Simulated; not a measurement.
Al46GeO72 at 2 levels of theory: results, times and hardware

The system is a supercell of composition Al46GeO72. A run at the HSE06 level (119 atoms, 1×1×1 shifted k mesh) finished in 24 s, on one NVIDIA GB200 GPU and 8 threads of an Arm Neoverse V2. Every run below took under a minute.

Cell: 119 atoms, edges of 9.548, 9.548 and 13.014 Å, angles of 90°, 90° and 120°, 8.63 Å³ per atom. Single points with forces, populations and analysis of states, run with an electronic-structure code. Settings: a 1×1×1 shifted k mesh; no spin polarisation; symmetry off. Hardware for each run: one NVIDIA GB200 GPU and 8 threads of an Arm Neoverse V2.

Method  Basis        Gap (eV)  Largest force (eV/Å)  Wall time
r²SCAN  PAW, 500 eV  0.12      0.121                 4.4 s
HSE06   PAW, 420 eV  0.45      0.370                 24 s

No cost ratio is given, since the runs differ in settings. At one k point in this cell, the results of HSE06 may be off.

The HSE06 run was launched with:
    dft run in.yaml --threads 8 --pin off --max-ram 118750MiB --runs-dir r --events-out ev --progress --plain --backend cuda --devices 0, --max-vram 170GiB

Times are wall-clock times, each measured once on a shared host, where other jobs can slow it. Other jobs may have used the GPU too. The times of the program are those of a development build of December 2026. Gaps lie between the cell's highest filled and lowest empty level on the k mesh. The 1×1×1 mesh is coarse, and a denser one would cost more. The results hold for the settings shown, and need not be converged.
